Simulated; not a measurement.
# C3H2BrClN2: results and run times by method

C3H2BrClN2 (SMILES Clc1nc(Br)c[nH]1) has 9 atoms, and is taken here as neutral and with spin multiplicity 1. A run at the CCSD(T)/def2-SVP level (130 basis functions) finished in 96 s, on 2 threads of an AMD EPYC (Zen 3). Every run below took under five minutes.

Neighbour distances include: C–Br 1.88 Å, C–Cl 1.72 Å, C–N 1.32 to 1.39 Å, C–C 1.39 Å. Single points, computed with an electronic-structure code. Hardware for each run: 2 threads of an AMD EPYC (Zen 3).
- PBE0 (def2-SVPD, 184 functions; also forces): 28 s; energy −3258.07344 hartree, HOMO–LUMO gap 6.50 eV, dipole 4.40 D
- MP2 (def2-TZVPP, 273 functions; 19 frozen orbitals): 42 s; energy −3256.98725 hartree, correlation energy −1.33610 hartree
- CCSD(T) (def2-SVP, 130 functions; 19 frozen orbitals): 96 s; energy −3256.06660 hartree, correlation energy −1.14396 hartree

No ratio to PBE0/def2-SVPD is drawn for MP2/def2-TZVPP or CCSD(T)/def2-SVP, since the runs differ in settings.

Another geometry was used too. Neighbour distances include: C–Br 1.86 Å, C–Cl 1.69 Å, C–N 1.30 to 1.37 Å, C–C 1.37 Å. Single point, computed with an electronic-structure code. Settings: def2-SVP (130 functions); no search from other starts. r²SCAN-D4 took 7.8 s on 2 threads of an AMD EPYC (Zen 3). Result: energy −3258.59269 hartree, HOMO–LUMO gap 5.13 eV.

The CCSD(T)/def2-SVP run was launched with `dft run input.yaml --threads 2 --pin off --max-ram 5220MiB --events-out events.jsonl --progress --plain --runs-dir runs`.

Each time is the wall time of a single run on a host shared with other jobs, which makes it rough. The program was a development build of December 2026, and later builds may differ in speed. Unless noted, its times include a search for a lower state from other starts. Results belong to these settings; their convergence is not shown here.
